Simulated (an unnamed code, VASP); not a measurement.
# The cost of calculations on BaSi2

The system is a crystal of composition BaSi2. A relaxation of cell and atoms at the r²SCAN level (3 atoms, 12×12×12 k mesh) took 91 s in the unnamed code, on 1 thread of an Arm Neoverse V2.

Starting cell: 3 atoms, space group I4/mmm, edges of 5.638 Å, angles of 128.7°, 128.7° and 75.5°, 35.41 Å³ per atom. Relaxation of cell and atoms, run with the unnamed code. Settings: plane waves to 500 eV with PAW; a 12×12×12 k mesh; no spin polarisation. r²SCAN took 91 s on 1 thread of an Arm Neoverse V2. Result: relaxed volume 35.23 Å³/atom, no gap.

Starting cell: 3 atoms, space group I4/mmm, edges of 5.589 Å, angles of 128.8°, 128.8° and 75.3°, 34.37 Å³ per atom. Relaxation of cell and atoms, run with VASP 6.6.1. Settings: plane waves to 500 eV with PAW (Ba_sv, Si); a 12×12×12 k mesh; no spin polarisation; PBE. Result: relaxed volume 34.57 Å³/atom, no gap.

The r²SCAN run was launched with `dft run input.yaml --threads 1 --pin off --max-ram 2560MiB --backend cpu --events-out ev --progress --plain --runs-dir out`.

Times are wall-clock times, each measured once on a host shared with other jobs, which makes it rough. The times of the unnamed code are those of a development build of December 2026. The results hold for the settings shown, and need not be converged.
